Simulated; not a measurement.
# Timings for Sn3H5: PBE, CCSD(T) and more

Sn3H5 has 8 atoms, and is taken here as neutral and with spin multiplicity 2. A run at the CCSD(T)/def2-SVP level (103 basis functions) finished in 44 s, on 4 threads of an Arm Neoverse V1, building on an earlier run. Every run below took under a minute.

Neighbour distances: Sn–Sn 2.92 to 3.44 Å, Sn–H 1.74 to 1.98 Å. Single points, run with an electronic-structure code. Settings: no search from other starts; core potential. Each run used 4 threads of an Arm Neoverse V1.

| Method | Basis | Energy (hartree) | Correlation energy (hartree) | Dipole (D) | Wall time | Notes |
| --- | --- | --- | --- | --- | --- | --- |
| PBE-D4 | def2-TZVP (180 functions) | −645.88000 | – | – | 3.4 s | unrestricted; started from an earlier run |
| r²SCAN-D4 | def2-TZVP (180 functions) | −646.12719 | – | – | 8.0 s | unrestricted; started from an earlier run |
| HF | def2-SVPD (136 functions) | −642.90082 | – | 0.59 | 2.6 s | restricted open-shell; also forces |
| PBE0-D4 | def2-TZVP (180 functions) | −645.90444 | – | – | 7.0 s | unrestricted; started from an earlier run |
| r²SCAN0-D4 | def2-TZVP (180 functions) | −646.04000 | – | – | 12 s | unrestricted; started from an earlier run |
| ωB97M-V | def2-TZVP (180 functions) | −645.71277 | – | 0.70 | 28 s | unrestricted; started from an earlier run; also forces |
| MP2 | def2-TZVP (180 functions) | −643.88234 | −0.95306 | – | 5.5 s | 12 frozen orbitals; unrestricted; started from an earlier run |
| RPA@PBE | def2-TZVP (180 functions) | −644.25732 | −1.39236 | – | 9.5 s | 12 frozen orbitals; unrestricted; started from an earlier run |
| CCSD(T) | def2-SVP (103 functions) | −643.29441 | −0.38882 | – | 44 s | 12 frozen orbitals; unrestricted; started from an earlier run |

No ratio to PBE-D4/def2-TZVP is drawn for the higher levels, because of different settings or a start from an earlier run.

The CCSD(T)/def2-SVP run was launched with `dft run in.yaml --threads 4 --pin off --events-out ev --progress --plain --max-ram 4787MiB`.

Times are wall-clock times, each measured once on a host shared with other jobs, which makes it rough. The times of the program are those of a development build of December 2026. The results hold for the settings shown, and need not be converged.
